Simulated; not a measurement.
CH6AlNO2Si: results and run times by method

CH6AlNO2Si has 12 atoms, and is taken here as neutral and with spin multiplicity 1. A run at the CCSD(T)/def2-TZVPP level (292 basis functions) needed 1.9 min, on 4 threads of an AMD EPYC 9R45 (Zen 5). Every run below took under five minutes.

Neighbour distances include: Al–Si 2.36 Å, Si–O 1.64 to 1.72 Å, Al–O 2.23 Å, Al–C 1.99 Å. Single points, computed with an electronic-structure code. Hardware for each run: 4 threads of an AMD EPYC 9R45 (Zen 5).

Method     Basis                       Energy (hartree)  Correlation energy (hartree)  HOMO–LUMO gap (eV)  Dipole (D)  Wall time  Notes
PBE-D4     def2-TZVPP (292 functions)  −778.45358        –                             3.37                3.14        1.6 s      also forces
r²SCAN-D4  def2-TZVPP (292 functions)  −778.82710        –                             3.80                3.21        2.6 s      also forces
PBE0-D4    def2-TZVPP (292 functions)  −778.50452        –                             5.17                –           2.2 s
ωB97M-V    def2-TZVPP (292 functions)  −778.88507        –                             8.76                3.32        6.5 s      also forces
ωB97X-V    def2-TZVPP (292 functions)  −778.83648        –                             9.24                –           4.7 s
B2PLYP     def2-TZVPP (292 functions)  −778.58997        –                             –                   –           3.4 s      14 frozen orbitals
MP2        def2-QZVPP (548 functions)  −777.70126        −1.13518                      –                   –           14 s       14 frozen orbitals
CCSD(T)    def2-TZVPP (292 functions)  −777.67215        −1.13394                      –                   –           1.9 min    14 frozen orbitals

At the same numerical settings on the same kind of machine, r²SCAN-D4/def2-TZVPP took about 1.7 times as long as PBE-D4/def2-TZVPP, and ωB97M-V/def2-TZVPP about 4.2 times. No ratio to PBE-D4/def2-TZVPP is drawn for the other higher levels, since the runs differ in settings.

The CCSD(T)/def2-TZVPP run was launched with:
    dft run in.yaml --threads 4 --pin off --events-out ev --progress --plain --max-ram 10444MiB

Times are wall-clock times, each measured once on a shared host, where other jobs can slow it. The times of the program are those of a development build of December 2026. Unless noted, its times include a search for a lower state from other starts. The results hold for the settings shown, and need not be converged.
